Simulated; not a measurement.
# The cost of calculations on C4H6F4

C4H6F4 (SMILES FCC(F)(CF)CF) has 14 atoms, and is taken here as neutral and with spin multiplicity 1. A run at the CCSD(T)/def2-TZVPP level (332 basis functions) took 27 s, on one NVIDIA H100 GPU and 2 threads of an AMD EPYC 7R13 (Zen 3). Every run below took under a minute.

Neighbour distances: C–F 1.38 to 1.39 Å, C–C 1.51 to 1.52 Å, C–H 1.09 Å. Single points, computed with an electronic-structure code. Hardware for each run: one NVIDIA H100 GPU and 2 threads of an AMD EPYC 7R13 (Zen 3).

| Method | Basis | Energy (hartree) | Correlation energy (hartree) | HOMO–LUMO gap (eV) | Dipole (D) | Wall time | Notes |
| --- | --- | --- | --- | --- | --- | --- | --- |
| LDA | def2-TZVPP (332 functions) | −551.65231 | – | 7.56 | – | 18 s |  |
| BLYP-D4 | def2-TZVPP (332 functions) | −555.54099 | – | 7.77 | – | 16 s |  |
| B97M-V | def2-TZVPP (332 functions) | −555.48836 | – | 8.63 | – | 17 s |  |
| r²SCAN-D4 | def2-TZVPP (332 functions) | −555.37536 | – | 8.53 | 1.69 | 10 s | also forces |
| HSE06-D4 | def2-TZVPP (332 functions) | −555.04494 | – | 9.72 | – | 18 s |  |
| LC-ωPBE | def2-TZVPP (332 functions) | −555.32075 | – | 15.63 | – | 12 s |  |
| PBE0-D4 | def2-TZVPP (332 functions) | −555.07062 | – | 10.51 | – | 15 s |  |
| B2PLYP | def2-TZVPP (332 functions) | −555.27535 | – | – | – | 12 s | 8 frozen orbitals |
| MP2 | def2-QZVPP (636 functions) | −554.76588 | −1.80240 | – | – | 17 s | 8 frozen orbitals |
| RPA@PBE | def2-TZVPP (332 functions) | −555.42034 | −2.57461 | – | – | 12 s | 8 frozen orbitals |
| CCSD(T) | def2-TZVPP (332 functions) | −554.69466 | −1.75503 | – | – | 27 s | 8 frozen orbitals |

No ratio to LDA/def2-TZVPP is drawn for the higher levels, because of different settings or a GPU on a shared host.

The CCSD(T)/def2-TZVPP run was launched with `dft run in.yaml --threads 2 --pin off --events-out ev --progress --plain --max-ram 32768MiB --backend cuda --devices 0, --max-vram 18GiB`.

Each time is the wall time of a single run on a host shared with other jobs, which makes it rough. Other jobs may have used the GPU too. The program was a development build of December 2026, and later builds may differ in speed. Unless noted, its times include a search for a lower state from other starts. Results belong to these settings; their convergence is not shown here.
